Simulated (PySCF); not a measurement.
# The cost of calculations on PrN4H9

PrN4H9 has 14 atoms, and is taken here with a charge of +1 and with spin multiplicity 1. A run at the TPSSh level (131 basis functions) took 10 s in PySCF, on 4 threads of an Arm Neoverse V1, building on an earlier run.

Neighbour distances: Pr–N 2.13 to 2.52 Å, Pr–H 2.86 to 2.87 Å, N–H 1.02 Å. Single points with forces, computed with PySCF 2.14.0. Settings: Pr lcecp-2-SVP with ECP47, N def2-SVP, H def2-SVP (131 functions); density fitting; one f electron in the core, outside the multiplicity; started from an earlier run. Hardware for each run: 4 threads of an Arm Neoverse V1.

| Method | Energy (hartree) | HOMO–LUMO gap (eV) | Wall time |
| --- | --- | --- | --- |
| PBE | −263.21626 | 4.54 | 7.3 s |
| TPSSh | −263.46713 | 5.57 | 10 s |

No ratio is drawn from the two times, because of a start from an earlier run.

The TPSSh run was launched with `OMP_NUM_THREADS=4 python run.py`.

Times are wall-clock times, each measured once on a host shared with other jobs, which makes it rough. Results belong to these settings; their convergence is not shown here.
